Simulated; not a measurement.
# Timings for C5H5ClOS: r²SCAN, CCSD(T) and more

C5H5ClOS (SMILES COc1ccc(Cl)s1) has 13 atoms, and is taken here as neutral and with spin multiplicity 1. A run at the CCSD(T)/def2-SVP level (145 basis functions) took 79 s, on 2 threads of an Intel Xeon at 2.5 GHz (Skylake/Cascade Lake). Every run below took under five minutes.

Neighbour distances include: C–Cl 1.73 Å, C–S 1.75 Å, C–O 1.34 to 1.42 Å, C–C 1.37 to 1.43 Å. Single points, computed with an electronic-structure code. Each run used 2 threads of an Intel Xeon at 2.5 GHz (Skylake/Cascade Lake).

| Method | Basis | Energy (hartree) | Correlation energy (hartree) | Wall time | Notes |
| --- | --- | --- | --- | --- | --- |
| MP2 | def2-TZVPP (340 functions) | −1125.62075 | −1.39933 | 44 s | 16 frozen orbitals |
| CCSD(T) | def2-SVP (145 functions) | −1124.82375 | −1.20728 | 79 s | 16 frozen orbitals |

No cost ratio is given, since the runs differ in settings.

Another geometry was used too. Neighbour distances include: C–Cl 1.71 Å, C–S 1.74 to 1.75 Å, C–O 1.35 to 1.41 Å, C–C 1.35 to 1.42 Å. Single point, computed with an electronic-structure code. Settings: def2-SVP (145 functions); no search from other starts. r²SCAN-D4 took 6.3 s on 2 threads of an Intel Xeon at 2.5 GHz (Skylake/Cascade Lake). Result: energy −1126.44985 hartree, HOMO–LUMO gap 4.28 eV.

The CCSD(T)/def2-SVP run was launched with `dft run input.yaml --threads 2 --pin off --max-ram 5220MiB --events-out events.jsonl --progress --plain --runs-dir runs`.

Times are wall-clock times, each measured once on a host shared with other jobs, which makes it rough. The times of the program are those of a development build of December 2026. Unless noted, its times include a search for a lower state from other starts. Results belong to these settings; their convergence is not shown here.
